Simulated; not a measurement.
# MgCd3Se4: results and run times by method

The system is a crystal of composition MgCd3Se4. A run at the r²SCAN level (8 atoms, 6×6×6 k mesh) needed 2.0 min, on 1 thread of an Arm Neoverse V1. Every run below took under five minutes.

Cell: 8 atoms, space group I-42m, edges of 7.524 Å, angles of 131.8°, 131.8° and 70.5°, 28.99 Å³ per atom. Single points, run with an electronic-structure code. Settings: a 6×6×6 k mesh; no spin polarisation. Each one ran with 1 thread of an Arm Neoverse V1.

| Method | Basis | Gap (eV) | Pressure (GPa) | Largest force (eV/Å) | Wall time | Notes |
| --- | --- | --- | --- | --- | --- | --- |
| PBE | PAW, 420 eV | 0.99 | – | – | 2.6 min | started from an earlier run; also bands on a path |
| r²SCAN | PAW, 500 eV | 1.50 | −1.4 | 0.021 | 2.0 min | also forces and stress |

No ratio is drawn from the two times, since the runs differ in settings.

The r²SCAN run was launched with `dft run input.yaml --threads 1 --pin off --max-ram 2560MiB --backend cpu --events-out ev --progress --plain --runs-dir out`.

Times are wall-clock times, each measured once on a host shared with other jobs, which makes it rough. The program was a development build of December 2026, and later builds may differ in speed. Gaps are read on the k mesh, which can miss the band edges. Results belong to these settings; their convergence is not shown here.
